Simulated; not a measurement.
# Timings for MgAlPNH2: r²SCAN and PBE0

MgAlPNH2 (SMILES [NH]1[Al+][Mg][PH]1) has 6 atoms, and is taken here with a charge of +1 and with spin multiplicity 3, which need not be its ground state. A run at the PBE0/def2-TZVPD level (176 basis functions) needed 57 s, on 1 thread of an AMD EPYC (Zen 3). Every run below took under a minute.

Neighbour distances include: Mg–P 2.59 Å, Mg–Al 2.96 Å, P–N 1.73 Å, Al–N 1.86 Å. Single point, run with an electronic-structure code. Settings: def2-TZVPD (176 functions); unrestricted. PBE0 took 57 s on 1 thread of an AMD EPYC (Zen 3). Result: energy −839.16011 hartree.

Another geometry was used too. Neighbour distances include: Mg–P 2.42 Å, Mg–Al 2.76 Å, P–N 1.72 Å, Al–N 1.80 Å. Single point, run with an electronic-structure code. Settings: def2-SVP (78 functions); unrestricted; no search from other starts. r²SCAN-D4 took 14 s on 1 thread of an AMD EPYC (Zen 3). Result: energy −839.10979 hartree.

The PBE0/def2-TZVPD run was launched with `dft run input.yaml --threads 1 --pin off --max-ram 2610MiB --events-out events.jsonl --progress --plain --runs-dir runs`.

Each time is the wall time of a single run on a host shared with other jobs, which makes it rough. The times of the program are those of a development build of December 2026. Unless noted, its times include a search for a lower state from other starts. Results belong to these settings; their convergence is not shown here.
